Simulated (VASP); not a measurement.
The cost of calculations on ScCr

The system is a crystal of composition ScCr. A relaxation of cell and atoms at the r²SCAN level (2 atoms, 9×9×9 k mesh) finished in 11 min in VASP, with 1 MPI rank on an Intel Xeon 6975P-C (Granite Rapids).

Starting cell: 2 atoms, space group Pm-3m, edges of 3.074 Å, angles of 90°, 14.52 Å³ per atom. Relaxations of cell and atoms, computed with VASP 6.6.1. Further output: populations. Settings: spin-polarised. Each run used 1 MPI rank on an Intel Xeon 6975P-C (Granite Rapids).

Method  Basis                       k mesh  Relaxed volume (Å³/atom)  Gap (eV)  Net moment (μB)  Wall time
PBE     PAW (Cr_pv, Sc_sv), 500 eV  6×6×6   18.05                     none      2.84             43 s
r²SCAN  PAW (Cr_pv, Sc_sv), 600 eV  9×9×9   18.69                     none      3.00             11 min

No ratio is drawn from the two times, since the runs differ in settings.

The r²SCAN run was launched with:
    mpirun -np 1 vasp_std > vasp.out

Each time is the wall time of a single run on a shared host, where other jobs can slow it. Results belong to these settings; their convergence is not shown here.
